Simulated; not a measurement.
# C7H5PS at 2 levels of theory: results, times and hardware

C7H5PS (SMILES C#Cc1cpcc(S)c1) has 14 atoms, and is taken here as neutral and with spin multiplicity 1. A run at the r²SCAN-D4/def2-SVP level (159 basis functions) needed 5.4 s, on 2 threads of an Arm Neoverse V1.

Neighbour distances include: C–S 1.78 Å, C–P 1.73 Å, C–C 1.20 to 1.42 Å, S–H 1.33 Å. Single points, run with an electronic-structure code. Hardware for each run: 2 threads of an Arm Neoverse V1.

| Method | Basis | Energy (hartree) | HOMO–LUMO gap (eV) | Wall time | Notes |
| --- | --- | --- | --- | --- | --- |
| r²SCAN-D4 | def2-SVP (159 functions) | −1008.57876 | 3.43 | 5.4 s | no search from other starts |
| HF | STO-3G (58 functions) | −994.71422 | – | 0.52 s |  |

No ratio is drawn from the two times, since the runs differ in settings.

The r²SCAN-D4/def2-SVP run was launched with `dft run input.yaml --threads 2 --pin off --max-ram 5220MiB --events-out events.jsonl --progress --plain --runs-dir runs`.

Times are wall-clock times, each measured once on a host shared with other jobs, which makes it rough. The times of the program are those of a development build of December 2026. Unless noted, its times include a search for a lower state from other starts. The results hold for the settings shown, and need not be converged.
